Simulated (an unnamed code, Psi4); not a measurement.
# WCl6 at 13 levels of theory: results, times and hardware

WCl6 has 7 atoms, and is taken here with a charge of +1 and with spin multiplicity 2. A run at the CCSD(T)/def2-TZVPP level (308 basis functions) finished in 98 s in the unnamed code, on one NVIDIA H100 GPU and 2 threads of an AMD EPYC 7R13 (Zen 3).

Neighbour distances: W–Cl 2.29 Å. Single points, run with the unnamed code. Settings: unrestricted; core potential. Each one ran with one NVIDIA H100 GPU and 2 threads of an AMD EPYC 7R13 (Zen 3).

| Method | Basis | Energy (hartree) | Correlation energy (hartree) | Wall time | Notes |
| --- | --- | --- | --- | --- | --- |
| PBE-D4 | def2-TZVPP (308 functions) | −2827.21550 | – | 36 s |  |
| r²SCAN-D4 | def2-TZVPP (308 functions) | −2828.12839 | – | 40 s |  |
| B3LYP-D4 | def2-TZVPP (308 functions) | −2828.36261 | – | 25 s |  |
| PBE0-D4 | def2-TZVPP (308 functions) | −2827.32656 | – | 18 s |  |
| ωB97M-V | def2-TZVPP (308 functions) | −2827.97289 | – | 36 s |  |
| B2PLYP | def2-TZVPP (308 functions) | −2827.33641 | – | 37 s | 30 frozen orbitals |
| MP2 | def2-QZVPP (501 functions) | −2825.14216 | −1.82705 | 61 s | 30 frozen orbitals |
| CCSD(T) | def2-TZVPP (308 functions) | −2825.02915 | −1.79431 | 98 s | 30 frozen orbitals |

No ratio to PBE-D4/def2-TZVPP is drawn for the higher levels, because of different settings or searches for a lower state. ⟨S²⟩ of the unrestricted determinant reaches 1.08, against 0.75 for a pure spin state.

The geometry is the same as above. Single points, computed with Psi4 1.11. Settings: def2-SVP (140 functions); unrestricted; core potential.

| Method | Energy (hartree) | Correlation energy (hartree) | Notes |
| --- | --- | --- | --- |
| revPBE | −2826.85157 | – |  |
| r²SCAN | −2827.15367 | – |  |
| HF | −2822.21216 | – |  |
| ωB97X-V | −2826.75164 | – |  |
| DSD-PBEP86 | −2824.96398 | – | 30 frozen orbitals; density fitting for correlation |
| MP2 | −2823.47468 | −1.26252 | 30 frozen orbitals |

The CCSD(T)/def2-TZVPP run was launched with `dft run in.yaml --threads 2 --pin off --events-out ev --progress --plain --max-ram 32768MiB --backend cuda --devices 0, --max-vram 18GiB`.

Times are wall-clock times, each measured once on a host shared with other jobs, which makes it rough. Other jobs may have used the GPU too. The times of the unnamed code are those of a development build of December 2026. Unless noted, its times include a search for a lower state from other starts. The results hold for the settings shown, and need not be converged.
